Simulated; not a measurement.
# Timings for C6H3NOS: r²SCAN, CCSD(T) and more

C6H3NOS (SMILES N#Cc1sccc1C=O) has 12 atoms, and is taken here as neutral and with spin multiplicity 1. A run at the CCSD(T)/def2-SVP level (145 basis functions) needed 31 s, on 4 threads of an Arm Neoverse V2. Every run below took under a minute.

Neighbour distances include: C–S 1.73 to 1.74 Å, C–O 1.21 Å, C–N 1.16 Å, C–C 1.37 to 1.48 Å. Single points, computed with an electronic-structure code. Hardware for each run: 4 threads of an Arm Neoverse V2.

| Method | Basis | Energy (hartree) | Correlation energy (hartree) | Wall time | Notes |
| --- | --- | --- | --- | --- | --- |
| MP2 | def2-TZVPP (332 functions) | −757.42072 | −1.51412 | 11 s | 13 frozen orbitals |
| CCSD(T) | def2-SVP (145 functions) | −756.67663 | −1.32093 | 31 s | 13 frozen orbitals |

No ratio is drawn from the two times, since the runs differ in settings.

Another geometry was used too. Neighbour distances include: C–S 1.72 to 1.73 Å, C–O 1.20 Å, C–N 1.15 Å, C–C 1.36 to 1.46 Å. Single point, run with an electronic-structure code. Settings: def2-SVP (145 functions); no search from other starts. r²SCAN-D4 took 7.8 s on 2 threads of an Intel Xeon at 2.5 GHz (Skylake/Cascade Lake). Result: energy −757.95468 hartree, HOMO–LUMO gap 3.03 eV.

The CCSD(T)/def2-SVP run was launched with `dft run input.yaml --threads 4 --pin off --max-ram 7830MiB --events-out events.jsonl --progress --plain --runs-dir runs`.

Each time is the wall time of a single run on a shared host, where other jobs can slow it. The program was a development build of December 2026, and later builds may differ in speed. Unless noted, its times include a search for a lower state from other starts. The results hold for the settings shown, and need not be converged.
